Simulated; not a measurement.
# How long does CCSD(T) take for Sn3Bi2?

Sn3Bi2 has 5 atoms, and is taken here as neutral and with spin multiplicity 1. A run at the CCSD(T)/def2-SVP level (130 basis functions) finished in 96 s, on 4 threads of an Intel Xeon at 2.5 GHz, building on an earlier run. Every run below took under five minutes.

Neighbour distances: Bi–Bi 3.02 Å, Sn–Bi 2.95 to 3.19 Å, Sn–Sn 2.96 to 3.33 Å. Single points, run with an electronic-structure code. Settings: no search from other starts; core potential; started from an earlier run. Each run used 4 threads of an Intel Xeon at 2.5 GHz.
- PBE-D4 (def2-TZVP, 250 functions; also forces): 14 s; energy −1072.49618 hartree, HOMO–LUMO gap 1.72 eV, dipole 0.44 D
- r²SCAN-D4 (def2-TZVP, 250 functions): 18 s; energy −1072.85703 hartree, HOMO–LUMO gap 1.91 eV
- B3LYP-D4 (def2-TZVP, 250 functions): 25 s; energy −1072.78849 hartree, HOMO–LUMO gap 2.62 eV
- PBE0-D4 (def2-TZVP, 250 functions): 28 s; energy −1072.45079 hartree, HOMO–LUMO gap 2.91 eV
- ωB97M-V (def2-TZVP, 250 functions): 68 s; energy −1072.11431 hartree, HOMO–LUMO gap 5.96 eV
- CCSD(T) (def2-SVP, 130 functions; 20 frozen orbitals): 96 s; energy −1067.90897 hartree, correlation energy −0.58838 hartree

No ratio to PBE-D4/def2-TZVP is drawn for the higher levels, since the runs differ in settings.

The CCSD(T)/def2-SVP run was launched with `dft run in.yaml --threads 4 --pin off --events-out ev --progress --plain --max-ram 4787MiB`.

Times are wall-clock times, each measured once on a host shared with other jobs, which makes it rough. The times of the program are those of a development build of December 2026. The results hold for the settings shown, and need not be converged.
